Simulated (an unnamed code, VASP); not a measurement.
# How long does HSE06 take for Zr8O16?

The system is a slab of composition Zr8O16. A run at the HSE06 level (24 atoms, 4×4×1 k mesh) finished in 14 min in the unnamed code, on 8 threads of an AMD EPYC 7R43 (Zen 3).

Cell: 24 atoms, edges of 6.831, 7.388 and 19.705 Å, angles of 90°, 90° and 63.5°. Single points, computed with the unnamed code. Settings: plane waves to 420 eV with PAW (an earlier set); no spin polarisation. Each one ran with 8 threads of an AMD EPYC 7R43 (Zen 3).

| Method | k mesh | Gap (eV) | Wall time | Notes |
| --- | --- | --- | --- | --- |
| PBE | 8×6×1 | 3.70 | 89 s | also forces |
| HSE06 | 4×4×1 | 5.24 | 14 min | also fields on a grid |

No cost ratio is given, since the runs differ in settings.

Another structure of this composition, at the start: 24 atoms, edges of 6.766, 7.318 and 19.650 Å, angles of 90°, 90° and 63.5°. Relaxation of the atoms, run with the unnamed code. Settings: plane waves to 500 eV with PAW (an earlier set); a 4×4×1 k mesh; no spin polarisation. r²SCAN+rVV10 took 10 min on 4 threads of an Intel Xeon Platinum 8488C (Sapphire Rapids). Result: gap 4.19 eV.

Another structure of this composition: 24 atoms, edges of 3.601, 5.228 and 27.605 Å, angles of 90°. Single point with forces and stress, computed with VASP 6.6.1. Settings: plane waves to 580 eV with PAW (O, Zr_sv); a 7×5×1 k mesh; no spin polarisation; r²SCAN+U (U = 4 eV on Zr). Result: gap 2.48 eV, largest force 3.717 eV/Å.

The forces show that the atoms are well away from equilibrium.

The HSE06 run was launched with `dft run input.yaml --threads 8 --pin off --max-ram 22528MiB --backend cpu --events-out ev --progress --plain --runs-dir out`.

Times are wall-clock times, each measured once on a shared host, where other jobs can slow it. The times of the unnamed code are those of a development build of December 2026. Gaps lie between the cell's highest filled and lowest empty level on the k mesh. Results belong to these settings; their convergence is not shown here.
